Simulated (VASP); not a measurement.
# GeBr4 at 2 levels of theory: results, times and hardware

The system is a crystal of composition GeBr4. A run at the r²SCAN level (10 atoms, 3×3×4 k mesh) needed 20 min in VASP, with 1 MPI rank on an AMD EPYC (Zen 5).

Cell: 10 atoms, space group P6_3mc, edges of 9.047, 9.047 and 7.153 Å, angles of 90°, 90° and 120°, 50.70 Å³ per atom. Single points with forces and stress, run with VASP 6.6.1. Settings: a 3×3×4 k mesh; no spin polarisation.
- PBE (plane waves to 500 eV with PAW (Br, Ge_d); also fields on a grid): 3.9 min with 1 MPI rank on an Intel Xeon; gap 2.92 eV, pressure 0.0 GPa, largest force 0.009 eV/Å
- r²SCAN (plane waves to 550 eV with PAW (Br, Ge_d)): 20 min with 1 MPI rank on an AMD EPYC (Zen 5); gap 3.38 eV, pressure −0.8 GPa, largest force 0.344 eV/Å

No cost ratio is given, since the runs differ in hardware and settings. The time of r²SCAN includes a first step with PBE, which took 4.4 min.

Each step of the r²SCAN run was launched with `mpirun -np 1 vasp_std > vasp.out`.

Times are wall-clock times, each measured once on a host shared with other jobs, which makes it rough. Gaps are read on the k mesh, which can miss the band edges. The results hold for the settings shown, and need not be converged.
